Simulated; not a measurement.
# Timings for Ge31Si31: PBEsol and HSE06

The system is a supercell of composition Ge31Si31 with a charge of −1 per cell. A run at the HSE06 level (62 atoms, 1×1×1 shifted k mesh) needed 94 s, on one NVIDIA H100 GPU and 4 threads of an AMD EPYC 7R13 (Zen 3). Every run below took under five minutes.

Cell: 62 atoms, edges of 11.079 Å, angles of 90°, 21.94 Å³ per atom. Single point with forces, populations, fields on a grid and analysis of states, computed with an electronic-structure code. Settings: plane waves to 420 eV with PAW; a 1×1×1 shifted k mesh; spin-polarised; symmetry off. HSE06 took 94 s on one NVIDIA H100 GPU and 4 threads of an AMD EPYC 7R13 (Zen 3). Result: largest force 0.262 eV/Å.

At one k point in this cell, the results of HSE06 may be off.

Starting cell: 62 atoms, edges of 11.079 Å, angles of 90°, 21.94 Å³ per atom. Its atoms' positions may differ from those above. Relaxation of the atoms, run with an electronic-structure code. Further output: populations. Settings: plane waves to 420 eV with PAW; a 1×1×1 shifted k mesh; spin-polarised; symmetry off. PBEsol took 11 s on one NVIDIA H100 GPU and 4 threads of an AMD EPYC 7R13 (Zen 3). Result: gap 0.09 eV, net moment 3.00 μB.

The HSE06 run was launched with `dft run in.yaml --threads 4 --pin off --max-ram 42750MiB --runs-dir r --events-out ev --progress --plain --backend cuda --devices 0, --max-vram 37GiB`.

Each time is the wall time of a single run on a host shared with other jobs, which makes it rough. Other jobs may have used the GPU too. The program was a development build of December 2026, and later builds may differ in speed. With spin, its times can include a search for a lower state. Gaps lie between the cell's highest filled and lowest empty level on the k mesh. Some runs may not have reached the lowest state. Results belong to these settings; their convergence is not shown here.
